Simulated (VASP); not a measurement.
# MgSi23HO48 at 2 levels of theory: results, times and hardware

The system is a supercell of composition MgSi23HO48 with a charge of +1 per cell. A run at the r²SCAN level (73 atoms, 1×1×1 k mesh) finished in 12 min in VASP, on one NVIDIA H100 GPU and 4 MPI ranks on an AMD EPYC 7R13 (Zen 3).

Cell: 73 atoms, edges of 10.042, 10.042 and 11.019 Å, angles of 90°, 90° and 120°, 13.18 Å³ per atom. Single points with forces, stress and populations, run with VASP 6.6.1. Settings: a 1×1×1 k mesh; spin-polarised; total moment held.

| Method | Basis | Largest force (eV/Å) | Net moment (μB) | Wall time | Hardware |
| --- | --- | --- | --- | --- | --- |
| PBE | PAW (H, Mg, O, Si), 520 eV | 0.090 | 2.00 | 21 min | 1 MPI rank, AMD EPYC (Zen 5) |
| r²SCAN | PAW (H, Mg, O, Si), 580 eV | 0.816 | 2.00 | 12 min | 1 × NVIDIA H100 + 4 MPI ranks, AMD EPYC 7R13 (Zen 3) |

No ratio is drawn from the two times, since the runs differ in hardware and settings. The time of r²SCAN includes a first step with PBE, which took 5.5 min. A busy host probably lengthened the run of r²SCAN.

Each step of the r²SCAN run was launched with `mpirun -np 4 vasp_gam > vasp.out`.

Each time is the wall time of a single run on a shared host, where other jobs can slow it. Other jobs may have used the GPU too. The 1×1×1 mesh is coarse, and a denser one would cost more. Results belong to these settings; their convergence is not shown here.
